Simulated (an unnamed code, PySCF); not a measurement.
What r²SCAN and CCSD(T) cost for C5H7ClO2

C5H7ClO2 (SMILES CC1OC(=O)C1CCl) has 15 atoms, and is taken here as neutral and with spin multiplicity 1. A run at the CCSD(T)/def2-SVP level (151 basis functions) took 47 s in the unnamed code, on 4 threads of an Arm Neoverse V1. Every run below took under five minutes.

Neighbour distances: C–Cl 1.80 Å, C–O 1.19 to 1.48 Å, C–C 1.50 to 1.55 Å, C–H 1.10 Å. Single points, run with the unnamed code. Hardware for each run: 4 threads of an Arm Neoverse V1.

Method   Basis                       Energy (hartree)  Correlation energy (hartree)  Wall time  Notes
MP2      def2-TZVPP (357 functions)  −804.25734        −1.47749                      11 s       12 frozen orbitals
CCSD(T)  def2-SVP (151 functions)    −803.50013        −1.27664                      47 s       12 frozen orbitals

No cost ratio is given, since the runs differ in settings.

Another geometry was used too. Neighbour distances: C–Cl 1.79 Å, C–O 1.19 to 1.45 Å, C–C 1.51 to 1.54 Å, C–H 1.09 Å. TDDFT calculation with polarisability, run with PySCF 2.14.0 (with in-house routines). Settings: def2-SVPD (229 functions); density fitting; PBE0 (6 singlets and 2 triplets). Result: lowest singlet excitation 5.80 eV, HOMO–LUMO gap 7.83 eV.

Another geometry was used too. Neighbour distances: C–Cl 1.79 Å, C–O 1.19 to 1.45 Å, C–C 1.51 to 1.55 Å, C–H 1.09 Å. Single point, computed with the unnamed code. Settings: def2-SVP (151 functions); no search from other starts. r²SCAN-D4 took 2.8 s on 4 threads of an Arm Neoverse V1. Result: energy −804.77147 hartree.

The CCSD(T)/def2-SVP run was launched with:
    dft run input.yaml --threads 4 --pin off --max-ram 7830MiB --events-out events.jsonl --progress --plain --runs-dir runs

Times are wall-clock times, each measured once on a host shared with other jobs, which makes it rough. The times of the unnamed code are those of a development build of December 2026. Unless noted, its times include a search for a lower state from other starts. Results belong to these settings; their convergence is not shown here.
